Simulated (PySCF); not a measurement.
# C5H6F2 at 5 levels of theory: results, times and hardware

C5H6F2 (SMILES C#CC(F)CCF) has 13 atoms, and is taken here as neutral and with spin multiplicity 1. An NMR calculation at the B3LYP/pcSseg-1 level (149 basis functions) finished in 18 s in PySCF, on 1 thread of an Intel Xeon Platinum 8259CL (Cascade Lake).

Neighbour distances: C–F 1.38 Å, C–C 1.21 to 1.52 Å, C–H 1.07 to 1.10 Å. NMR calculations, computed with PySCF 2.14.0 (with in-house routines). Settings: pcSseg-1 (149 functions); density fitting. Each run used 1 thread of an Intel Xeon Platinum 8259CL (Cascade Lake).

| Method | Mean C shielding (ppm) | Mean H shielding (ppm) | HOMO–LUMO gap (eV) | Wall time |
| --- | --- | --- | --- | --- |
| LDA | 103.0 | 27.23 | 5.91 | 21 s |
| BLYP | 101.5 | 27.86 | 6.02 | 25 s |
| B3LYP | 106.1 | 27.93 | 7.90 | 18 s |
| B97-2 | 112.4 | 27.93 | 8.06 | 17 s |
| ωB97X-D | 111.5 | 27.95 | 12.12 | 21 s |

With matching settings and hardware, B3LYP took about 0.85 times as long as LDA. A ratio under one can come from fewer iterations or a quieter host.

Each time is the wall time of a single run on a host shared with other jobs, which makes it rough. Results belong to these settings; their convergence is not shown here.
